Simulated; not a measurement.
How long does r²SCAN take for C3H7Be?

C3H7Be (SMILES [Be][CH](C)C) has 11 atoms, and is taken here as neutral and with spin multiplicity 2. A run at the r²SCAN-D4/def2-SVP level (86 basis functions) took 2.8 s, on 2 threads of an Intel Xeon Platinum 8488C (Sapphire Rapids). Every run below took under ten seconds.

Neighbour distances: C–C 1.53 Å, Be–C 1.75 Å, C–H 1.09 to 1.10 Å. Single points, computed with an electronic-structure code. Settings: unrestricted. Each run used 2 threads of an Intel Xeon Platinum 8488C (Sapphire Rapids).

Method     Basis                    Energy (hartree)  Wall time  Notes
r²SCAN-D4  def2-SVP (86 functions)  −133.01175        2.8 s      no search from other starts
HF         STO-3G (27 functions)    −130.67587        0.22 s

No cost ratio is given, since the runs differ in settings.

The r²SCAN-D4/def2-SVP run was launched with:
    dft run input.yaml --threads 2 --pin off --max-ram 4350MiB --events-out events.jsonl --progress --plain --runs-dir runs

Each time is the wall time of a single run on a host shared with other jobs, which makes it rough. The program was a development build of December 2026, and later builds may differ in speed. Unless noted, its times include a search for a lower state from other starts. The results hold for the settings shown, and need not be converged.
